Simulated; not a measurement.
C2H3FS: results and run times by method

C2H3FS (SMILES FC=CS) has 7 atoms, and is taken here as neutral and with spin multiplicity 3, which need not be its ground state. A run at the r²SCAN-D4/def2-SVP level (75 basis functions) needed 1.6 s, on 2 threads of an Intel Xeon at 2.7 GHz.

Neighbour distances include: C–S 1.75 Å, C–F 1.35 Å, C–C 1.32 Å, S–H 1.33 Å. Single point, run with an electronic-structure code. Settings: def2-SVP (75 functions); unrestricted; no search from other starts. r²SCAN-D4 took 1.6 s on 2 threads of an Intel Xeon at 2.7 GHz. Result: energy −575.49570 hartree.

Another geometry was used too. Neighbour distances include: C–S 1.89 Å, C–F 1.56 Å, C–C 1.20 Å, S–H 1.12 Å. The geometry need not be a minimum. Single point with forces, run with an electronic-structure code. Settings: cc-pVDZ (75 functions); restricted open-shell. LDA took 3.6 s on 2 threads of an Arm Neoverse V2. Result: energy −573.03118 hartree, dipole 1.58 D.

The r²SCAN-D4/def2-SVP run was launched with:
    dft run input.yaml --threads 2 --pin off --max-ram 5220MiB --events-out events.jsonl --progress --plain --runs-dir runs

Times are wall-clock times, each measured once on a shared host, where other jobs can slow it. The times of the program are those of a development build of December 2026. Unless noted, its times include a search for a lower state from other starts. The results hold for the settings shown, and need not be converged.
